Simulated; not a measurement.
# Timings for CuO2: PBE, CCSD(T) and more

CuO2 has 3 atoms, and is taken here with a charge of +1 and with spin multiplicity 1. A run at the CCSD(T)/def2-TZVPP level (126 basis functions) took 34 s, on 2 threads of an Arm Neoverse V2, building on an earlier run. Every run below took under a minute.

Neighbour distances: Cu–O 1.87 Å, O–O 1.27 Å. Single points, computed with an electronic-structure code. Settings: no search from other starts; started from an earlier run. Each run used 2 threads of an Arm Neoverse V2.

| Method | Basis | Energy (hartree) | Correlation energy (hartree) | HOMO–LUMO gap (eV) | Wall time | Notes |
| --- | --- | --- | --- | --- | --- | --- |
| PBE-D4 | def2-TZVP (107 functions) | −1790.18402 | – | – | 1.2 s |  |
| revPBE-D4 | def2-TZVP (107 functions) | −1790.44102 | – | – | 0.95 s |  |
| r²SCAN-D4 | def2-TZVP (107 functions) | −1790.47326 | – | – | 2.5 s |  |
| B3LYP-D4 | def2-TZVP (107 functions) | −1790.60471 | – | 1.94 | 2.6 s |  |
| BHLYP-D4 | def2-TZVP (107 functions) | −1790.41371 | – | 5.86 | 3.0 s |  |
| ωB97M-V | def2-TZVP (107 functions) | −1790.43410 | – | 7.61 | 11 s |  |
| B2PLYP | def2-TZVP (107 functions) | −1790.17304 | – | – | 2.6 s | 11 frozen orbitals |
| CCSD(T) | def2-TZVPP (126 functions) | −1789.19755 | −0.93019 | – | 34 s | 11 frozen orbitals |

No ratio to PBE-D4/def2-TZVP is drawn for the higher levels, because of different settings or a start from an earlier run.

The CCSD(T)/def2-TZVPP run was launched with `dft run in.yaml --threads 2 --pin off --events-out ev --progress --plain --max-ram 4352MiB`.

Times are wall-clock times, each measured once on a host shared with other jobs, which makes it rough. The times of the program are those of a development build of December 2026. Results belong to these settings; their convergence is not shown here.
